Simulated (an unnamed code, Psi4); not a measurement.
C2H4B: results and run times by method

C2H4B has 7 atoms, and is taken here with a charge of +1 and with spin multiplicity 1. A run at the CCSD(T)/def2-TZVPP level (149 basis functions) needed 11 s in the unnamed code, on 2 threads of an Arm Neoverse V2.

Neighbour distances: C–C 1.28 Å, B–C 1.47 Å, C–H 1.10 Å, B–H 1.20 Å. Single points, run with the unnamed code. Settings: def2-TZVPP (149 functions). Hardware for each run: 2 threads of an Arm Neoverse V2.

Method     Energy (hartree)  Correlation energy (hartree)  HOMO–LUMO gap (eV)  Wall time  Notes
PBE-D4     −102.94756        –                             –                   1.0 s
r²SCAN-D4  −103.03011        –                             –                   2.2 s
B3LYP-D4   −103.11556        –                             –                   1.4 s
PBE0-D4    −102.95864        –                             6.57                1.4 s
ωB97M-V    −103.04168        –                             –                   4.1 s
CCSD(T)    −102.84408        −0.42480                      –                   11 s       3 frozen orbitals

With matching settings and hardware, r²SCAN-D4 took about 2.2 times as long as PBE-D4, ωB97M-V about 4.1 times and CCSD(T) about 11 times.

Another geometry was used too. Neighbour distances: C–C 1.29 Å, B–C 1.46 Å, C–H 1.08 Å, B–H 1.17 Å. Single points, computed with Psi4 1.11. Settings: def2-TZVP (117 functions).

Method   Energy (hartree)  Correlation energy (hartree)  HOMO–LUMO gap (eV)  Notes
HF       −102.37795        –                             10.70
ωB97M-V  −102.99742        –                             8.06
B2PLYP   −102.95065        –                             –                   3 frozen orbitals; density fitting for correlation
MP2      −102.73615        −0.35821                      –                   3 frozen orbitals
MP3      −102.77039        −0.39244                      –                   3 frozen orbitals

No ratio to HF is drawn for the higher levels, since the runs differ in hardware or settings.

The CCSD(T)/def2-TZVPP run was launched with:
    dft run in.yaml --threads 2 --pin off --events-out ev --progress --plain --max-ram 4352MiB

Times are wall-clock times, each measured once on a shared host, where other jobs can slow it. The unnamed code was a development build of December 2026, and later builds may differ in speed. Unless noted, its times include a search for a lower state from other starts. Results belong to these settings; their convergence is not shown here.
